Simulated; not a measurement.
# The cost of calculations on C7H4O

C7H4O (SMILES C#CC=CC#CC=O) has 12 atoms, and is taken here as neutral and with spin multiplicity 1. A run at the CCSD(T)/def2-SVP level (132 basis functions) took 19 s, on 4 threads of an Arm Neoverse V1.

Neighbour distances: C–O 1.21 Å, C–C 1.21 to 1.44 Å, C–H 1.07 to 1.12 Å. Single points, computed with an electronic-structure code. Each run used 4 threads of an Arm Neoverse V1.

| Method | Basis | Energy (hartree) | Correlation energy (hartree) | Wall time | Notes |
| --- | --- | --- | --- | --- | --- |
| MP2 | def2-TZVPP (304 functions) | −343.52150 | −1.28837 | 6.6 s | 8 frozen orbitals |
| CCSD(T) | def2-SVP (132 functions) | −342.98883 | −1.14535 | 19 s | 8 frozen orbitals |

No cost ratio is given, since the runs differ in settings.

Another geometry was used too. Neighbour distances: C–O 1.21 Å, C–C 1.20 to 1.42 Å, C–H 1.05 to 1.11 Å. Single point, computed with an electronic-structure code. Settings: def2-SVP (132 functions); no search from other starts. r²SCAN-D4 took 1.5 s on 4 threads of an Arm Neoverse V1. Result: energy −343.74539 hartree.

The CCSD(T)/def2-SVP run was launched with `dft run input.yaml --threads 4 --pin off --max-ram 7830MiB --events-out events.jsonl --progress --plain --runs-dir runs`.

Each time is the wall time of a single run on a shared host, where other jobs can slow it. The program was a development build of December 2026, and later builds may differ in speed. Unless noted, its times include a search for a lower state from other starts. The results hold for the settings shown, and need not be converged.
